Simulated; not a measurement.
# Ga2P: results and run times by method

Ga2P has 3 atoms, and is taken here as neutral and with spin multiplicity 4, which need not be its ground state. A run at the CCSD(T)/def2-TZVPP level (138 basis functions) needed 21 s, on 4 threads of an Arm Neoverse V1, building on an earlier run. Every run below took under a minute.

Neighbour distances: Ga–Ga 2.76 Å, Ga–P 2.34 to 2.35 Å. Single points, run with an electronic-structure code. Settings: unrestricted; no search from other starts; started from an earlier run. Each run used 4 threads of an Arm Neoverse V1.

| Method | Basis | Energy (hartree) | Correlation energy (hartree) | Wall time | Notes |
| --- | --- | --- | --- | --- | --- |
| PBE-D4 | def2-TZVP (133 functions) | −4190.29680 | – | 2.2 s |  |
| r²SCAN-D4 | def2-TZVP (133 functions) | −4190.97684 | – | 6.5 s |  |
| HF | def2-TZVP (133 functions) | −4187.21407 | – | 2.5 s |  |
| HSE06-D4 | def2-TZVP (133 functions) | −4190.38611 | – | 4.0 s |  |
| PBE0-D4 | def2-TZVP (133 functions) | −4190.39283 | – | 4.6 s |  |
| ωB97M-V | def2-TZVP (133 functions) | −4190.78935 | – | 17 s |  |
| MP2 | def2-TZVP (133 functions) | −4187.73883 | −0.52476 | 3.0 s | 23 frozen orbitals |
| RPA@PBE | def2-TZVP (133 functions) | −4187.98051 | −0.83081 | 3.3 s | 23 frozen orbitals |
| CCSD(T) | def2-TZVPP (138 functions) | −4187.77790 | −0.56380 | 21 s | 23 frozen orbitals |

No ratio to PBE-D4/def2-TZVP is drawn for the higher levels, because of different settings or a start from an earlier run.

The CCSD(T)/def2-TZVPP run was launched with `dft run in.yaml --threads 4 --pin off --events-out ev --progress --plain --max-ram 3916MiB`.

Times are wall-clock times, each measured once on a host shared with other jobs, which makes it rough. The program was a development build of December 2026, and later builds may differ in speed. Results belong to these settings; their convergence is not shown here.
